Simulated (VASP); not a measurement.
# Timings for TaMo2C3: PBE and r²SCAN

The system is a crystal of composition TaMo2C3. A run at the r²SCAN level (12 atoms, 12×12×2 k mesh) finished in 6.2 min in VASP, with 4 MPI ranks on an Intel Xeon Platinum 8488C (Sapphire Rapids).

Cell: 12 atoms, space group P6_3/mmc, edges of 3.042, 3.042 and 15.983 Å, angles of 90°, 90° and 120°, 10.67 Å³ per atom. Single points with forces and stress, computed with VASP 6.6.1. Settings: plane waves to 520 eV with PAW (C, Mo_sv, Ta_pv); no spin polarisation.
- PBE (8×8×2 mesh): 3.0 min with 1 MPI rank on an AMD EPYC 7R43 (Zen 3); no gap, pressure 0.0 GPa, largest force 0.010 eV/Å
- r²SCAN (12×12×2 mesh): 6.2 min with 4 MPI ranks on an Intel Xeon Platinum 8488C (Sapphire Rapids); no gap, pressure −1.9 GPa, largest force 0.218 eV/Å

No cost ratio is given, since the runs differ in hardware and settings.

The r²SCAN run was launched with `mpirun -np 4 vasp_std > vasp.out`.

Each time is the wall time of a single run on a host shared with other jobs, which makes it rough. Results belong to these settings; their convergence is not shown here.
